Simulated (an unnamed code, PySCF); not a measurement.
# The cost of calculations on C4H6S

C4H6S (SMILES [CH]1C=[S+]CC1) has 11 atoms, and is taken here with a charge of +1 and with spin multiplicity 2. A run at the ωB97X-D3(BJ)/def2-TZVP level (197 basis functions) took 17 s in PySCF, on 1 thread of an Arm Neoverse V2.

Neighbour distances: C–S 1.69 to 1.82 Å, C–C 1.38 to 1.53 Å, C–H 1.09 to 1.11 Å. Single point, computed with PySCF 2.14.0 (with in-house routines). Settings: def2-TZVP (197 functions); unrestricted; density fitting. ωB97X-D3(BJ) took 17 s on 1 thread of an Arm Neoverse V2. Result: energy −554.08398 hartree.

Another geometry was used too. Neighbour distances: C–S 1.76 to 1.81 Å, C–C 1.31 to 1.56 Å, C–H 1.08 to 1.09 Å. Single point, computed with the unnamed code. Settings: STO-3G (35 functions); unrestricted HF. Result: energy −546.10169 hartree.

⟨S²⟩ of the unrestricted determinant reaches 0.94, against 0.75 for a pure spin state.

Each time is the wall time of a single run on a shared host, where other jobs can slow it. The results hold for the settings shown, and need not be converged.
